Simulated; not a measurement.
Timings for C3H6OS: PBE, CCSD(T) and more

C3H6OS (SMILES C=C(S)OC) has 11 atoms, and is taken here as neutral and with spin multiplicity 1. A run at the CCSD(T)/def2-TZVPP level (250 basis functions) finished in 1.7 min, on 4 threads of an Arm Neoverse V2. Every run below took under five minutes.

Neighbour distances include: C–S 1.76 Å, C–O 1.35 to 1.41 Å, C–C 1.33 Å, S–H 1.34 Å. Single points, run with an electronic-structure code. Each one ran with 4 threads of an Arm Neoverse V2.

Method     Basis                       Energy (hartree)  Correlation energy (hartree)  HOMO–LUMO gap (eV)  Dipole (D)  Wall time  Notes
PBE-D4     def2-TZVPP (250 functions)  −590.99633        –                             4.67                1.93        2.0 s      also forces
r²SCAN-D4  def2-TZVPP (250 functions)  −591.26244        –                             5.12                2.00        3.5 s      also forces
PBE0-D4    def2-TZVPP (250 functions)  −591.03969        –                             6.79                –           2.1 s
ωB97M-V    def2-TZVPP (250 functions)  −591.29220        –                             10.97               1.92        8.0 s      also forces
ωB97X-V    def2-TZVPP (250 functions)  −591.27580        –                             11.27               –           6.0 s
B2PLYP     def2-TZVPP (250 functions)  −591.11090        –                             –                   –           4.1 s      9 frozen orbitals
MP2        def2-QZVPP (478 functions)  −590.53696        −0.97821                      –                   –           16 s       9 frozen orbitals
CCSD(T)    def2-TZVPP (250 functions)  −590.53477        −0.99624                      –                   –           1.7 min    9 frozen orbitals

At the same numerical settings on the same kind of machine, r²SCAN-D4/def2-TZVPP took about 1.8 times as long as PBE-D4/def2-TZVPP, and ωB97M-V/def2-TZVPP about 4.0 times. No ratio to PBE-D4/def2-TZVPP is drawn for the other higher levels, since the runs differ in settings.

The CCSD(T)/def2-TZVPP run was launched with:
    dft run in.yaml --threads 4 --pin off --events-out ev --progress --plain --max-ram 10444MiB

Each time is the wall time of a single run on a shared host, where other jobs can slow it. The times of the program are those of a development build of December 2026. Unless noted, its times include a search for a lower state from other starts. Results belong to these settings; their convergence is not shown here.
